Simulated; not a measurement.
# C5H14BN: results and run times by method

C5H14BN (SMILES [BH3-][NH+]1CCCCC1) has 21 atoms, and is taken here as neutral and with spin multiplicity 1. A geometry optimisation at the PBE0-D4/def2-TZVP level (301 basis functions) took 1.9 min, on 4 threads of an Intel Xeon at 2.5 GHz (Skylake/Cascade Lake). Every run below took under five minutes.

Neighbour distances at the start include: C–N 1.49 Å, B–N 1.63 Å, C–C 1.53 Å, N–H 1.03 Å. Geometry optimisations, run with an electronic-structure code.
- PBE-D4 (def2-SVP, 168 functions): 13 s on 4 threads of an Arm Neoverse V1; energy −277.98614 hartree, dipole 5.87 D
- HF (6-31G*, 133 functions): 14 s on 4 threads of an Arm Neoverse V1; energy −276.62150 hartree, dipole 5.93 D
- PBE0-D4 (def2-TZVP, 301 functions): 1.9 min on 4 threads of an Intel Xeon at 2.5 GHz (Skylake/Cascade Lake); energy −278.33779 hartree, dipole 5.80 D

No ratio to PBE-D4/def2-SVP is drawn for PBE0-D4/def2-TZVP, since the runs differ in hardware and settings.

The PBE0-D4/def2-TZVP run was launched with `dft run input.yaml --threads 4 --pin off --max-ram 10240MiB --backend cpu --events-out ev --progress --plain --runs-dir out`.

Each time is the wall time of a single run on a host shared with other jobs, which makes it rough. The program was a development build of December 2026, and later builds may differ in speed. Unless noted, its times include a search for a lower state from other starts. Results belong to these settings; their convergence is not shown here.
